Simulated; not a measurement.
# C3HFK at 2 levels of theory: results, times and hardware

C3HFK has 6 atoms, and is taken here as neutral and with spin multiplicity 2. A run at the r²SCAN-D4/def2-SVP level (85 basis functions) finished in 3.3 s, on 2 threads of an Intel Xeon at 2.7 GHz. Every run below took under ten seconds.

Neighbour distances: K–C 2.49 to 3.26 Å, C–F 1.40 Å, C–C 1.31 to 1.64 Å, C–H 1.08 Å. Single points, run with an electronic-structure code. Settings: unrestricted. Each run used 2 threads of an Intel Xeon at 2.7 GHz.

| Method | Basis | Energy (hartree) | Wall time | Notes |
| --- | --- | --- | --- | --- |
| r²SCAN-D4 | def2-SVP (85 functions) | −814.13587 | 3.3 s | no search from other starts |
| HF | STO-3G (34 functions) | −803.69314 | 0.50 s |  |

No cost ratio is given, since the runs differ in settings.

The r²SCAN-D4/def2-SVP run was launched with `dft run input.yaml --threads 2 --pin off --max-ram 4350MiB --events-out events.jsonl --progress --plain --runs-dir runs`.

Times are wall-clock times, each measured once on a host shared with other jobs, which makes it rough. The times of the program are those of a development build of December 2026. Unless noted, its times include a search for a lower state from other starts. Results belong to these settings; their convergence is not shown here.
